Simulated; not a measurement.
# How long does r²SCAN take for CH3AlBrGa?

CH3AlBrGa (SMILES [CH3][Al]([Ga])[Br]) has 7 atoms, and is taken here as neutral and with spin multiplicity 1. A run at the r²SCAN-D4/def2-SVP level (111 basis functions) finished in 1.9 s, on 2 threads of an Intel Xeon at 2.7 GHz. Every run below took under ten seconds.

Neighbour distances: Al–Br 2.31 Å, Ga–Al 2.67 Å, Al–C 2.09 Å, C–H 1.10 to 1.11 Å. Single points, run with an electronic-structure code. Each run used 2 threads of an Intel Xeon at 2.7 GHz.
- r²SCAN-D4 (def2-SVP, 111 functions; no search from other starts): 1.9 s; energy −4780.65183 hartree
- HF (STO-3G, 53 functions): 3.3 s; energy −4723.67961 hartree

No ratio is drawn from the two times, since the runs differ in settings.

The r²SCAN-D4/def2-SVP run was launched with `dft run input.yaml --threads 2 --pin off --max-ram 4350MiB --events-out events.jsonl --progress --plain --runs-dir runs`.

Each time is the wall time of a single run on a host shared with other jobs, which makes it rough. The program was a development build of December 2026, and later builds may differ in speed. Unless noted, its times include a search for a lower state from other starts. The results hold for the settings shown, and need not be converged.
